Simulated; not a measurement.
# How long does PBE0-DH take for GaSiH3OClF?

GaSiH3OClF has 8 atoms, and is taken here with a charge of −1 and with spin multiplicity 2. A run at the PBE0-DH/6-31G* level (102 basis functions) took 9.5 s, on 4 threads of an AMD EPYC 7B13 (Zen 3).

Neighbour distances include: Ga–Cl 2.10 Å, Ga–F 1.74 Å, Ga–O 1.75 Å, Si–O 1.64 Å. Single point with forces, run with an electronic-structure code. Settings: cc-pVTZ (213 functions); unrestricted. B3LYP took 7.5 s on 4 threads of an AMD EPYC 7B13 (Zen 3). Result: energy −2851.81289 hartree.

Another geometry was used too. Neighbour distances include: Ga–Cl 2.14 Å, Ga–F 1.71 Å, Ga–O 1.75 Å, Si–O 1.62 Å. The geometry need not be a minimum. Single point with forces, run with an electronic-structure code. Settings: 6-31G* (102 functions); unrestricted. PBE0-DH (21 frozen orbitals) took 9.5 s on 4 threads of an AMD EPYC 7B13 (Zen 3). Result: energy −2850.37577 hartree.

The PBE0-DH/6-31G* run was launched with `dft run in.yaml --threads 4 --pin off --events-out ev --progress --plain --max-ram 10444MiB`.

Times are wall-clock times, each measured once on a shared host, where other jobs can slow it. The program was a development build of December 2026, and later builds may differ in speed. Unless noted, its times include a search for a lower state from other starts. Results belong to these settings; their convergence is not shown here.
